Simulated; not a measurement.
# How long does HSE06 take for Si47C47As?

The system is a supercell of composition Si47C47As with a charge of −2 per cell. A run at the HSE06 level (95 atoms, 1×1×1 shifted k mesh) took 8.9 min, on 8 threads of an Arm Neoverse V1, building on an earlier run. Every run below took under ten minutes.

Cell: 95 atoms, edges of 10.718, 10.718 and 10.129 Å, angles of 90°, 90° and 120°, 10.61 Å³ per atom. Single points with forces, computed with an electronic-structure code. Settings: a 1×1×1 shifted k mesh; spin-polarised; total moment held. Each one ran with 8 threads of an Arm Neoverse V1.

| Method | Basis | Gap (eV) | Largest force (eV/Å) | Net moment (μB) | Wall time | Notes |
| --- | --- | --- | --- | --- | --- | --- |
| PBE | PAW (an earlier set), 420 eV | 0.24 | 0.007 | 1.00 | 14 s | started from an earlier run |
| r²SCAN | PAW (an earlier set), 500 eV | 0.44 | 0.520 | 1.00 | 61 s |  |
| HSE06 | PAW (an earlier set), 420 eV | – | 0.328 | – | 8.9 min | started from an earlier run; also populations, field gradients and analysis of states |

No ratio to PBE is drawn for r²SCAN or HSE06, since the runs differ in settings. At one k point in this cell, the results of HSE06 may be off.

The HSE06 run was launched with `dft run input.yaml --threads 8 --pin off --max-ram 19783MiB --backend cpu --events-out ev --progress --plain --runs-dir out`.

Times are wall-clock times, each measured once on a shared host, where other jobs can slow it. The program was a development build of December 2026, and later builds may differ in speed. With spin, its times can include a search for a lower state. Gaps lie between the cell's highest filled and lowest empty level on the k mesh. Results belong to these settings; their convergence is not shown here.
